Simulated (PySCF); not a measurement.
# What BLYP and PBE0 cost for CH3Cl

CH3Cl has 5 atoms, and is taken here as neutral and with spin multiplicity 1. A run at the PBE0-D3(BJ)/aug-cc-pVTZ level (165 basis functions) needed 3.2 s in PySCF, on 1 thread of an Arm Neoverse N1. Every run below took under ten seconds.

Neighbour distances: C–H 1.09 Å. No bond of normal length joins CH3 and Cl, which come within 3.22 Å. Single points, computed with PySCF 2.14.0 (with in-house routines). Settings: density fitting. Each run used 1 thread of an Arm Neoverse N1.

| Method | Basis | Energy (hartree) | HOMO–LUMO gap (eV) | Dipole (D) | Wall time |
| --- | --- | --- | --- | --- | --- |
| BLYP-D3(BJ) | ma-def2-TZVP (94 functions) | −500.00853 | 0.38 | 4.91 | 4.0 s |
| BP86-D3(BJ) | ma-def2-TZVP (94 functions) | −500.06969 | 0.38 | 4.92 | 3.7 s |
| M06-L | ma-def2-TZVP (94 functions) | −499.99780 | 0.47 | 5.41 | 6.6 s |
| HF | ma-def2-TZVP (94 functions) | −498.99285 | 7.07 | 9.84 | 0.45 s |
| HSE06 | ma-def2-TZVP (94 functions) | −499.82063 | 1.47 | 5.71 | 3.9 s |
| LC-ωPBE | ma-def2-TZVP (94 functions) | −499.82665 | 6.33 | 7.06 | 3.1 s |
| PBE0-D3(BJ) | ma-def2-TZVP (94 functions) | −499.79851 | 2.22 | 5.76 | 1.4 s |
| PBE0-D3(BJ) | aug-cc-pVTZ (165 functions) | −499.80675 | 2.23 | 5.69 | 3.2 s |

On like hardware and at like settings, HSE06/ma-def2-TZVP took about as long as BLYP-D3(BJ)/ma-def2-TZVP. No ratio to BLYP-D3(BJ)/ma-def2-TZVP is drawn for M06-L/ma-def2-TZVP, PBE0-D3(BJ)/ma-def2-TZVP or PBE0-D3(BJ)/aug-cc-pVTZ, because of different settings or a very short run.

Times are wall-clock times, each measured once on a shared host, where other jobs can slow it. The results hold for the settings shown, and need not be converged.
